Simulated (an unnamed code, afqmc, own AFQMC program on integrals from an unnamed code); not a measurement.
# SiN: results and run times by method

SiN has 2 atoms, and is taken here with a charge of +1 and with spin multiplicity 5, which need not be its ground state. A run at the CCSD(T)/def2-QZVPPD level (139 basis functions) needed 6.5 s in the unnamed code, on one NVIDIA H100 GPU and 1 thread of an AMD EPYC 7R13 (Zen 3).

Neighbour distances: Si–N 1.89 Å. Single points, computed with the unnamed code.

| Method | Basis | Energy (hartree) | Correlation energy (hartree) | Wall time | Hardware | Notes |
| --- | --- | --- | --- | --- | --- | --- |
| LDA | 6-31G (22 functions) | −341.99261 | – | 0.45 s | 1 thread, Arm Neoverse V2 | unrestricted |
| PBE | 6-31G (22 functions) | −343.40930 | – | 0.54 s | 1 thread, Arm Neoverse V2 | unrestricted |
| r²SCAN | 6-31G (22 functions) | −343.56757 | – | 1.4 s | 1 thread, Arm Neoverse V2 | unrestricted |
| HF | 6-31G (22 functions) | −342.88691 | – | 0.62 s | 1 thread, Arm Neoverse V2 | unrestricted |
| B3LYP | 6-31G (22 functions) | −343.64033 | – | 0.57 s | 1 thread, Arm Neoverse V2 | unrestricted |
| PBE0 | 6-31G (22 functions) | −343.43976 | – | 0.48 s | 1 thread, Arm Neoverse V2 | unrestricted |
| ωB97M-V | 6-31G (22 functions) | −343.59359 | – | 2.3 s | 1 thread, Arm Neoverse V2 | unrestricted |
| B2PLYP | 6-31G (22 functions) | −343.43530 | – | 0.57 s | 1 thread, Arm Neoverse V2 | 6 frozen orbitals; unrestricted |
| MP2 | 6-31G (22 functions) | −342.94101 | −0.05410 | 0.18 s | 1 thread, Arm Neoverse V2 | 6 frozen orbitals; unrestricted |
| RPA@PBE | 6-31G (22 functions) | −343.03038 | −0.16641 | 0.73 s | 1 thread, Arm Neoverse V2 | 6 frozen orbitals; unrestricted |
| SC-NEVPT2(8,7) | 6-31G (22 functions) | −342.94596 | – | 0.39 s | 1 thread, Arm Neoverse V2 | frozen core; restricted open-shell |
| CCSD(T) | 6-31G (22 functions) | −342.96640 | −0.07949 | 0.39 s | 1 thread, Arm Neoverse V2 | 6 frozen orbitals; unrestricted |
| CCSD(T) | def2-QZVPPD (139 functions) | −343.16505 | −0.20434 | 6.5 s | 1 × NVIDIA H100 + 1 thread, AMD EPYC 7R13 (Zen 3) | 6 frozen orbitals; unrestricted |
| CCSDT | 6-31G* (34 functions) | −343.06686 | −0.16762 | 1.7 s | 1 thread, Arm Neoverse V2 | 6 frozen orbitals; restricted open-shell |
| CCSDT(Q) | 6-31G (22 functions) | −342.96696 | −0.08005 | 1.6 s | 1 thread, Arm Neoverse V2 | 6 frozen orbitals; unrestricted |
| CCSDTQ | 6-31G (22 functions) | −342.96697 | −0.08006 | 12 s | 1 thread, Arm Neoverse V2 | 6 frozen orbitals; unrestricted |
| full CI | 6-31G (22 functions) | −342.96690 | – | 3.3 s | 1 thread, Arm Neoverse V2 | 6 frozen orbitals; restricted open-shell |

No ratio to PBE/6-31G is drawn for the higher levels, because of different hardware or settings or searches for a lower state. CCSDTQ/6-31G lies 0.57 millihartree below CCSD(T)/6-31G. The T1 diagnostic reaches 0.050, so coupled cluster is less dependable here than usual.

The geometry is the same as above. Single points, run with afqmc (an in-house AFQMC program). Settings: unrestricted; 8 correlated electrons; integrals made beforehand.

| Method | Basis | Energy (hartree) | Hardware | Notes |
| --- | --- | --- | --- | --- |
| AFQMC/CISD | 6-31G (22 functions) | −342.96675 | 1 thread, Arm Neoverse V2 | phaseless, with the CISD trial state; statistical error 0.07 millihartree |
| AFQMC/CISD | aug-cc-pVDZ (50 functions) | −343.09997 | 1 × NVIDIA H100 + 2 threads, AMD EPYC 7R13 (Zen 3) | phaseless, with the CISD trial state; statistical error 0.08 millihartree |

The CCSD(T)/def2-QZVPPD run was launched with `dft run in.yaml --threads 1 --pin off --events-out ev --progress --plain --max-ram 24576MiB --backend cuda --devices 0, --max-vram 18GiB`.

Times are wall-clock times, each measured once on a host shared with other jobs, which makes it rough. Other jobs may have used the GPU too. The times of the unnamed code are those of a development build of December 2026. Unless noted, its times include a search for a lower state from other starts. The results hold for the settings shown, and need not be converged.
